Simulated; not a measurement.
# HfSi2: results and run times by method

HfSi2 has 3 atoms, and is taken here as neutral and with spin multiplicity 5, which need not be its ground state. A run at the CCSD(T)/def2-TZVPP level (140 basis functions) took 7.5 s, on 4 threads of an Arm Neoverse V2, building on an earlier run. Every run below took under a minute.

Neighbour distances: Hf–Si 2.55 Å, Si–Si 2.47 Å. Single points, computed with an electronic-structure code. Settings: unrestricted; no search from other starts; core potential; started from an earlier run. Each one ran with 4 threads of an Arm Neoverse V2.

| Method | Basis | Energy (hartree) | Correlation energy (hartree) | Wall time | Notes |
| --- | --- | --- | --- | --- | --- |
| LDA | def2-TZVP (114 functions) | −624.42755 | – | 0.75 s |  |
| PBE-D4 | def2-TZVP (114 functions) | −626.58273 | – | 1.4 s |  |
| r²SCAN-D4 | def2-TZVP (114 functions) | −626.80591 | – | 4.3 s |  |
| B3LYP-D4 | def2-TZVP (114 functions) | −626.88971 | – | 2.5 s |  |
| r²SCAN0-D4 | def2-TZVP (114 functions) | −626.74849 | – | 9.0 s |  |
| ωB97X-V | def2-TZVP (114 functions) | −626.67153 | – | 17 s |  |
| B2PLYP | def2-TZVP (114 functions) | −626.47216 | – | 3.5 s | 10 frozen orbitals |
| MP2 | def2-TZVP (114 functions) | −625.60656 | −0.42492 | 1.1 s | 10 frozen orbitals |
| RPA@PBE | def2-TZVP (114 functions) | −625.87381 | −0.74269 | 2.3 s | 10 frozen orbitals |
| CCSD(T) | def2-TZVPP (140 functions) | −625.71280 | −0.52988 | 7.5 s | 10 frozen orbitals |

No ratio to PBE-D4/def2-TZVP is drawn for the higher levels, because of different settings or a start from an earlier run. ⟨S²⟩ of the unrestricted determinant reaches 6.47, against 6.00 for a pure spin state. The T1 diagnostic reaches 0.072, so coupled cluster is less dependable here than usual.

The CCSD(T)/def2-TZVPP run was launched with `dft run in.yaml --threads 4 --pin off --events-out ev --progress --plain --max-ram 3916MiB`.

Each time is the wall time of a single run on a host shared with other jobs, which makes it rough. The program was a development build of December 2026, and later builds may differ in speed. The results hold for the settings shown, and need not be converged.
